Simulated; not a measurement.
C2H5BO2 at 11 levels of theory: results, times and hardware

C2H5BO2 (SMILES CC1OB1O) has 10 atoms, and is taken here as neutral and with spin multiplicity 1. A run at the CCSD(T)/def2-TZVPP level (225 basis functions) finished in 2.8 min, on 2 threads of an Arm Neoverse V1. Every run below took under five minutes.

Neighbour distances include: C–O 1.52 Å, B–O 1.33 to 1.34 Å, C–C 1.50 Å, B–C 1.51 Å. Single points, run with an electronic-structure code. Each run used 2 threads of an Arm Neoverse V1.

Method     Basis                       Energy (hartree)  Correlation energy (hartree)  HOMO–LUMO gap (eV)  Dipole (D)  Wall time  Notes
LDA        def2-TZVPP (225 functions)  −252.58728        –                             5.93                –           1.6 s
revPBE-D4  def2-TZVPP (225 functions)  −254.61607        –                             5.90                –           2.8 s
B97M-V     def2-TZVPP (225 functions)  −254.64456        –                             6.46                –           13 s
r²SCAN-D4  def2-TZVPP (225 functions)  −254.53840        –                             6.82                3.00        6.5 s      also forces
HSE06-D4   def2-TZVPP (225 functions)  −254.37493        –                             7.35                –           3.9 s
PBE0-D4    def2-TZVPP (225 functions)  −254.38831        –                             8.12                –           3.6 s
ωB97X-V    def2-TZVPP (225 functions)  −254.59483        –                             12.35               –           11 s
PBE-QIDH   def2-TZVPP (225 functions)  −254.34605        –                             –                   –           7.5 s      5 frozen orbitals
MP2        def2-QZVPP (435 functions)  −254.19352        −0.97132                      –                   –           30 s       5 frozen orbitals
RPA@PBE    def2-TZVPP (225 functions)  −254.58888        −1.43115                      –                   –           7.5 s      5 frozen orbitals
CCSD(T)    def2-TZVPP (225 functions)  −254.17674        −0.96654                      –                   –           2.8 min    5 frozen orbitals

On like hardware and at like settings, PBE-QIDH/def2-TZVPP took about 4.6 times as long as LDA/def2-TZVPP, RPA@PBE/def2-TZVPP about 4.6 times and CCSD(T)/def2-TZVPP about 100 times. No ratio to LDA/def2-TZVPP is drawn for r²SCAN-D4/def2-TZVPP or MP2/def2-QZVPP, since the runs differ in settings.

The CCSD(T)/def2-TZVPP run was launched with:
    dft run in.yaml --threads 2 --pin off --events-out ev --progress --plain --max-ram 4352MiB

Times are wall-clock times, each measured once on a host shared with other jobs, which makes it rough. The times of the program are those of a development build of December 2026. Unless noted, its times include a search for a lower state from other starts. The results hold for the settings shown, and need not be converged.
